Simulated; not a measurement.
# Timings for P4: PBE, CCSD(T) and more

P4 has 4 atoms, and is taken here with a charge of +1 and with spin multiplicity 4, which need not be its ground state. A run at the CCSD(T)/def2-TZVPP level (168 basis functions) took 13 s, on 4 threads of an Intel Xeon at 2.8 GHz, building on an earlier run.

Neighbour distances: P–P 2.16 to 2.22 Å. Single points, computed with an electronic-structure code. Settings: unrestricted; no search from other starts; started from an earlier run. Each one ran with 4 threads of an Intel Xeon at 2.8 GHz.

| Method | Basis | Energy (hartree) | Correlation energy (hartree) | Wall time | Notes |
| --- | --- | --- | --- | --- | --- |
| PBE-D4 | def2-TZVP (148 functions) | −1364.51699 | – | 1.3 s |  |
| r²SCAN-D4 | def2-TZVP (148 functions) | −1365.02246 | – | 3.0 s |  |
| HF | def2-TZVP (148 functions) | −1362.68911 | – | 3.6 s |  |
| B3LYP-D4 | def2-TZVP (148 functions) | −1365.19016 | – | 2.1 s |  |
| PBE0-D4 | def2-TZVP (148 functions) | −1364.61440 | – | 2.2 s |  |
| r²SCANh-D4 | def2-TZVP (148 functions) | −1365.01223 | – | 3.6 s |  |
| MP2 | def2-TZVP (148 functions) | −1363.18907 | −0.49995 | 1.8 s | 20 frozen orbitals |
| RPA@PBE | def2-TZVP (148 functions) | −1363.50159 | −0.87237 | 2.1 s | 20 frozen orbitals |
| CCSD(T) | def2-TZVPP (168 functions) | −1363.27423 | −0.58483 | 13 s | 20 frozen orbitals |

No ratio to PBE-D4/def2-TZVP is drawn for the higher levels, because of different settings or a start from an earlier run.

The CCSD(T)/def2-TZVPP run was launched with `dft run in.yaml --threads 4 --pin off --events-out ev --progress --plain --max-ram 3916MiB`.

Times are wall-clock times, each measured once on a host shared with other jobs, which makes it rough. The program was a development build of December 2026, and later builds may differ in speed. The results hold for the settings shown, and need not be converged.
